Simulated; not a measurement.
# How long does r²SCAN take for C5H4BrNO?

C5H4BrNO (SMILES N#CC1=C(Br)COC1) has 12 atoms, and is taken here as neutral and with spin multiplicity 1. A run at the r²SCAN-D4/def2-SVP level (150 basis functions) needed 0.72 s, on 4 threads of an AMD EPYC 9R45 (Zen 5).

Neighbour distances include: C–Br 1.87 Å, C–O 1.41 to 1.42 Å, C–N 1.15 Å, C–C 1.34 to 1.51 Å. Single points, run with an electronic-structure code. Each one ran with 4 threads of an AMD EPYC 9R45 (Zen 5).
- r²SCAN-D4 (def2-SVP, 150 functions; no search from other starts): 0.72 s; energy −2896.27306 hartree
- HF (STO-3G, 57 functions): 0.14 s; energy −2861.57007 hartree

No ratio is drawn from the two times, since the runs differ in settings.

The r²SCAN-D4/def2-SVP run was launched with `dft run input.yaml --threads 4 --pin off --max-ram 7830MiB --events-out events.jsonl --progress --plain --runs-dir runs`.

Times are wall-clock times, each measured once on a shared host, where other jobs can slow it. The times of the program are those of a development build of December 2026. Unless noted, its times include a search for a lower state from other starts. The results hold for the settings shown, and need not be converged.
